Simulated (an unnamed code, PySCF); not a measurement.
Timings for C8H5Cl: CCSD(T) and more

C8H5Cl (SMILES C#Cc1ccc(Cl)cc1) has 14 atoms, and is taken here as neutral and with spin multiplicity 1. A run at the CCSD(T)/def2-SVP level (155 basis functions) needed 1.8 min in the unnamed code, on 2 threads of an Intel Xeon at 2.5 GHz (Skylake/Cascade Lake).

Neighbour distances: C–Cl 1.73 Å, C–C 1.20 to 1.42 Å, C–H 1.05 to 1.08 Å. NMR calculations, run with PySCF 2.14.0 (with in-house routines). Settings: density fitting.

Method  Basis                     Mean C shielding (ppm)  Mean H shielding (ppm)  HOMO–LUMO gap (eV)  Notes
BLYP    pcseg-1 (155 functions)   68.8                    25.20                   3.87                continuum solvent, acetonitrile
PBE0    pcSseg-1 (185 functions)  62.0                    24.99                   5.64                also field gradients

Another geometry was used too. Neighbour distances: C–Cl 1.74 Å, C–C 1.23 to 1.43 Å, C–H 1.08 to 1.10 Å. Single points, run with the unnamed code. Each run used 2 threads of an Intel Xeon at 2.5 GHz (Skylake/Cascade Lake).

Method   Basis                       Energy (hartree)  Correlation energy (hartree)  Wall time  Notes
MP2      def2-TZVPP (360 functions)  −766.83421        −1.42755                      53 s       13 frozen orbitals
CCSD(T)  def2-SVP (155 functions)    −766.17629        −1.26133                      1.8 min    13 frozen orbitals

No cost ratio is given, since the runs differ in settings.

Neighbour distances: C–Cl 1.73 Å, C–C 1.20 to 1.42 Å, C–H 1.05 to 1.08 Å. Single point, computed with the unnamed code. Settings: def2-SVP (155 functions); no search from other starts. r²SCAN-D4 took 6.0 s on 2 threads of an Intel Xeon at 2.5 GHz (Skylake/Cascade Lake). Result: energy −767.41424 hartree, HOMO–LUMO gap 4.16 eV.

The CCSD(T)/def2-SVP run was launched with:
    dft run input.yaml --threads 2 --pin off --max-ram 5220MiB --events-out events.jsonl --progress --plain --runs-dir runs

Each time is the wall time of a single run on a host shared with other jobs, which makes it rough. The times of the unnamed code are those of a development build of December 2026. Unless noted, its times include a search for a lower state from other starts. Results belong to these settings; their convergence is not shown here.
